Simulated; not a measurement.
# What HF and r²SCAN cost for C4H3ClN2S

C4H3ClN2S (SMILES C=Nc1csnc1Cl) has 11 atoms, and is taken here as neutral and with spin multiplicity 1. A run at the r²SCAN-D4/def2-SVP level (135 basis functions) took 1.8 s, on 4 threads of an Arm Neoverse V2. Every run below took under ten seconds.

Neighbour distances include: C–Cl 1.70 Å, N–S 1.63 Å, C–S 1.71 Å, C–N 1.26 to 1.37 Å. Single points, computed with an electronic-structure code. Each one ran with 4 threads of an Arm Neoverse V2.
- r²SCAN-D4 (def2-SVP, 135 functions; no search from other starts): 1.8 s; energy −1121.40985 hartree
- HF (STO-3G, 51 functions): 0.18 s; energy −1106.51455 hartree

No ratio is drawn from the two times, since the runs differ in settings.

The r²SCAN-D4/def2-SVP run was launched with `dft run input.yaml --threads 4 --pin off --max-ram 7830MiB --events-out events.jsonl --progress --plain --runs-dir runs`.

Times are wall-clock times, each measured once on a host shared with other jobs, which makes it rough. The times of the program are those of a development build of December 2026. Unless noted, its times include a search for a lower state from other starts. Results belong to these settings; their convergence is not shown here.
